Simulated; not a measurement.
# How long does r²SCAN take for GaBNH3?

GaBNH3 (SMILES N=[B][GaH2]) has 6 atoms, and is taken here as neutral and with spin multiplicity 1. A run at the r²SCAN-D4/def2-SVP level (75 basis functions) needed 2.5 s, on 1 thread of an Intel Xeon at 2.5 GHz (Skylake/Cascade Lake).

Neighbour distances: Ga–B 2.04 Å, B–N 1.24 Å, Ga–H 1.60 Å, N–H 0.99 Å. Single points, computed with an electronic-structure code. Hardware for each run: 1 thread of an Intel Xeon at 2.5 GHz (Skylake/Cascade Lake).

| Method | Basis | Energy (hartree) | HOMO–LUMO gap (eV) | Wall time | Notes |
| --- | --- | --- | --- | --- | --- |
| r²SCAN-D4 | def2-SVP (75 functions) | −2005.87891 | 4.32 | 2.5 s | no search from other starts |
| HF | STO-3G (31 functions) | −1980.70495 | – | 1.5 s |  |

No ratio is drawn from the two times, since the runs differ in settings.

The r²SCAN-D4/def2-SVP run was launched with `dft run input.yaml --threads 1 --pin off --max-ram 2610MiB --events-out events.jsonl --progress --plain --runs-dir runs`.

Each time is the wall time of a single run on a host shared with other jobs, which makes it rough. The times of the program are those of a development build of December 2026. Unless noted, its times include a search for a lower state from other starts. Results belong to these settings; their convergence is not shown here.
